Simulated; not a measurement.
Timings for ZrN2: PBE, CCSDT(Q) and more

ZrN2 has 3 atoms, and is taken here as neutral and with spin multiplicity 1. A run at the CCSDT(Q)/def2-SVP level (59 basis functions) finished in 85 s, on one NVIDIA H100 GPU and 2 threads of an AMD EPYC 7R13 (Zen 3). Every run below took under five minutes.

Neighbour distances: Zr–N 1.80 Å. Single points, run with an electronic-structure code. Settings: def2-SVP (59 functions); unrestricted; core potential.

Method    Energy (hartree)  Correlation energy (hartree)  Wall time  Hardware                                            Notes
LDA       −155.30354        –                             6.5 s      1 thread, AMD EPYC 7R13 (Zen 3)
PBE       −156.19359        –                             19 s       1 thread, AMD EPYC 7R13 (Zen 3)
r²SCAN    −156.25066        –                             43 s       1 thread, AMD EPYC 7R13 (Zen 3)
HF        −155.14303        –                             7.0 s      1 thread, AMD EPYC 7R13 (Zen 3)
B3LYP     −156.29454        –                             9.5 s      1 thread, AMD EPYC 7R13 (Zen 3)
PBE0      −156.13866        –                             11 s       1 thread, AMD EPYC 7R13 (Zen 3)
ωB97M-V   −156.14932        –                             38 s       1 thread, AMD EPYC 7R13 (Zen 3)
B2PLYP    −156.01895        –                             16 s       1 thread, AMD EPYC 7R13 (Zen 3)                     6 frozen orbitals
RPA@PBE   −155.73905        −0.69647                      21 s       1 thread, AMD EPYC 7R13 (Zen 3)                     6 frozen orbitals
CCSD(T)   −155.57561        −0.43258                      64 s       1 thread, AMD EPYC 7R13 (Zen 3)                     6 frozen orbitals
CCSDT(Q)  −155.58620        −0.44316                      85 s       1 × NVIDIA H100 + 2 threads, AMD EPYC 7R13 (Zen 3)  6 frozen orbitals

No ratio to PBE is drawn for the higher levels, because of different hardware or searches for a lower state. ⟨S²⟩ of the unrestricted determinant reaches 1.07, against 0.00 for a pure spin state. CCSDT(Q) lies 10.59 millihartree below CCSD(T). The T1 diagnostic reaches 0.088, so coupled cluster is less dependable here than usual.

The CCSDT(Q) run was launched with:
    dft run in.yaml --threads 2 --pin off --events-out ev --progress --plain --max-ram 24576MiB --backend cuda --devices 0, --max-vram 18GiB

Each time is the wall time of a single run on a shared host, where other jobs can slow it. Other jobs may have used the GPU too. The times of the program are those of a development build of December 2026. Unless noted, its times include a search for a lower state from other starts. Results belong to these settings; their convergence is not shown here.
